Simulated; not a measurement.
Timings for CH5OSSi: HF and r²SCAN

CH5OSSi (SMILES C[SiH+]OS) has 9 atoms, and is taken here with a charge of +1 and with spin multiplicity 1. A run at the r²SCAN-D4/def2-SVP level (89 basis functions) took 4.5 s, on 1 thread of an Arm Neoverse N1. Every run below took under ten seconds.

Neighbour distances include: S–O 1.69 Å, Si–O 1.58 Å, Si–C 1.87 Å, S–H 1.34 Å. Single points, run with an electronic-structure code. Hardware for each run: 1 thread of an Arm Neoverse N1.

Method     Basis                    Energy (hartree)  Wall time  Notes
r²SCAN-D4  def2-SVP (89 functions)  −803.30625        4.5 s      no search from other starts
HF         STO-3G (33 functions)    −792.74260        0.30 s

No cost ratio is given, since the runs differ in settings.

The r²SCAN-D4/def2-SVP run was launched with:
    dft run input.yaml --threads 1 --pin off --max-ram 2610MiB --events-out events.jsonl --progress --plain --runs-dir runs

Each time is the wall time of a single run on a host shared with other jobs, which makes it rough. The program was a development build of December 2026, and later builds may differ in speed. Unless noted, its times include a search for a lower state from other starts. The results hold for the settings shown, and need not be converged.
